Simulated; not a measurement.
# C2H6AlN at 11 levels of theory: results, times and hardware

C2H6AlN has 10 atoms, and is taken here as neutral and with spin multiplicity 1. A run at the CCSD(T)/def2-TZVPP level (219 basis functions) finished in 58 s, on 2 threads of an AMD EPYC 7B13 (Zen 3). Every run below took under a minute.

Neighbour distances include: Al–N 1.99 Å, Al–C 1.89 to 1.93 Å, C–N 1.51 Å, C–C 1.54 Å. Single points, computed with an electronic-structure code. Each one ran with 2 threads of an AMD EPYC 7B13 (Zen 3).

| Method | Basis | Energy (hartree) | Correlation energy (hartree) | HOMO–LUMO gap (eV) | Dipole (D) | Wall time | Notes |
| --- | --- | --- | --- | --- | --- | --- | --- |
| BLYP-D4 | def2-TZVPP (219 functions) | −376.95709 | – | 3.68 | – | 2.3 s |  |
| revPBE-D4 | def2-TZVPP (219 functions) | −376.93301 | – | 3.77 | – | 2.1 s |  |
| B97M-V | def2-TZVPP (219 functions) | −376.94242 | – | 4.11 | – | 8.5 s |  |
| r²SCAN-D4 | def2-TZVPP (219 functions) | −376.89846 | – | 4.30 | 2.38 | 4.8 s | also forces |
| HSE06-D4 | def2-TZVPP (219 functions) | −376.71988 | – | 4.79 | – | 3.1 s |  |
| PBE0-D4 | def2-TZVPP (219 functions) | −376.73405 | – | 5.55 | – | 2.8 s |  |
| r²SCAN0-D4 | def2-TZVPP (219 functions) | −376.87877 | – | 5.90 | – | 4.7 s |  |
| PBE-QIDH | def2-TZVPP (219 functions) | −376.61935 | – | – | – | 5.5 s | 8 frozen orbitals |
| MP2 | def2-QZVPP (421 functions) | −376.27736 | −0.68129 | – | – | 20 s | 8 frozen orbitals |
| RPA@PBE | def2-TZVPP (219 functions) | −376.60365 | −1.06414 | – | – | 5.5 s | 8 frozen orbitals |
| CCSD(T) | def2-TZVPP (219 functions) | −376.28309 | −0.70038 | – | – | 58 s | 8 frozen orbitals |

With matching settings and hardware, PBE-QIDH/def2-TZVPP took about 2.4 times as long as BLYP-D4/def2-TZVPP, RPA@PBE/def2-TZVPP about 2.4 times and CCSD(T)/def2-TZVPP about 25 times. No ratio to BLYP-D4/def2-TZVPP is drawn for r²SCAN-D4/def2-TZVPP or MP2/def2-QZVPP, since the runs differ in settings.

The CCSD(T)/def2-TZVPP run was launched with `dft run in.yaml --threads 2 --pin off --events-out ev --progress --plain --max-ram 4352MiB`.

Each time is the wall time of a single run on a host shared with other jobs, which makes it rough. The program was a development build of December 2026, and later builds may differ in speed. Unless noted, its times include a search for a lower state from other starts. The results hold for the settings shown, and need not be converged.
